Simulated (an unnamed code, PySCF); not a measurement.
# C2H11PSSi2: results and run times by method

C2H11PSSi2 (SMILES CCS[SiH2]P[SiH3]) has 17 atoms, and is taken here as neutral and with spin multiplicity 1.

Neighbour distances include: Si–S 2.14 Å, Si–P 2.23 to 2.24 Å, C–S 1.83 Å, C–C 1.51 Å. Single points, run with the unnamed code. Each one ran with 4 threads of an Arm Neoverse V1.

| Method | Basis | Energy (hartree) | Wall time | Notes |
| --- | --- | --- | --- | --- |
| r²SCAN-D4 | def2-SVP (155 functions) | −1400.76264 | 2.3 s | no search from other starts |
| HF | STO-3G (57 functions) | −1382.57241 | 0.22 s |  |

No cost ratio is given, since the runs differ in settings.

Another geometry was used too. Neighbour distances include: Si–S 2.14 Å, Si–P 2.22 to 2.24 Å, C–S 1.83 Å, C–C 1.51 Å. NMR calculation with field gradients, computed with PySCF 2.14.0 (with in-house routines). Settings: pcSseg-1 (185 functions); density fitting; PBE0. Result: mean C shielding 161.6 ppm, mean H shielding 28.76 ppm, HOMO–LUMO gap 6.78 eV.

The r²SCAN-D4/def2-SVP run was launched with `dft run input.yaml --threads 4 --pin off --max-ram 7830MiB --events-out events.jsonl --progress --plain --runs-dir runs`.

Each time is the wall time of a single run on a host shared with other jobs, which makes it rough. The unnamed code was a development build of December 2026, and later builds may differ in speed. Unless noted, its times include a search for a lower state from other starts. The results hold for the settings shown, and need not be converged.
